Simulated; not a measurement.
How long does r²SCAN take for La3NbO7?

The system is a periodic cell of composition La3NbO7. A relaxation of the atoms at the r²SCAN level (22 atoms, 4×4×3 k mesh) needed 1.8 min, on 4 threads of an Arm Neoverse V2. Every run below took under five minutes.

Starting cell: 22 atoms, space group Cmcm, edges of 6.762, 6.762 and 7.753 Å, angles of 90°, 90° and 68.7°, 15.01 Å³ per atom. Relaxations of the atoms, computed with an electronic-structure code. Further output: populations and field gradients. Settings: a 4×4×3 k mesh; no spin polarisation. Hardware for each run: 4 threads of an Arm Neoverse V2.

Method  Basis        Gap (eV)  Wall time  Notes
PBE     PAW, 420 eV  2.94      69 s       also fields on a grid
r²SCAN  PAW, 500 eV  3.37      1.8 min

No cost ratio is given, since the runs differ in settings.

The r²SCAN run was launched with:
    dft run input.yaml --threads 4 --pin off --max-ram 8192MiB --backend cpu --events-out ev --progress --plain --runs-dir out

Times are wall-clock times, each measured once on a shared host, where other jobs can slow it. The program was a development build of December 2026, and later builds may differ in speed. Gaps are read on the k mesh, which can miss the band edges. Results belong to these settings; their convergence is not shown here.
